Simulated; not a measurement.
# C9H8O2 at 2 levels of theory: results, times and hardware

C9H8O2 (SMILES C=O.c1ccc2occc2c1) has 19 atoms, and is taken here as neutral and with spin multiplicity 1. A geometry optimisation at the PBE0-D4/def2-TZVP level (389 basis functions) needed 3.3 min, on 8 threads of an AMD EPYC 7R13 (Zen 3). Every run below took under five minutes.

Neighbour distances at the start: C–O 1.21 to 1.37 Å, C–C 1.37 to 1.44 Å, C–H 1.09 to 1.13 Å. No bond of normal length joins CH2O and C8H6O, which come within 2.97 Å. Geometry optimisation, computed with an electronic-structure code. Settings: def2-TZVP (389 functions). PBE0-D4 took 3.3 min on 8 threads of an AMD EPYC 7R13 (Zen 3). Result: energy −497.80887 hartree, dipole 1.73 D.

Neighbour distances at the start: C–O 1.19 to 1.36 Å, C–C 1.35 to 1.43 Å, C–H 1.07 to 1.10 Å. No bond of normal length joins CH2O and C8H6O, which come within 2.71 Å. Geometry optimisation, computed with an electronic-structure code. Settings: def2-SVP (194 functions). PBE-D4 took 66 s on 8 threads of an AMD EPYC 7R13 (Zen 3). Result: energy −497.24292 hartree, dipole 1.32 D.

The PBE0-D4/def2-TZVP run was launched with `dft run input.yaml --threads 8 --pin off --max-ram 22528MiB --backend cpu --events-out ev --progress --plain --runs-dir out`.

Times are wall-clock times, each measured once on a host shared with other jobs, which makes it rough. The program was a development build of December 2026, and later builds may differ in speed. Unless noted, its times include a search for a lower state from other starts. Results belong to these settings; their convergence is not shown here.
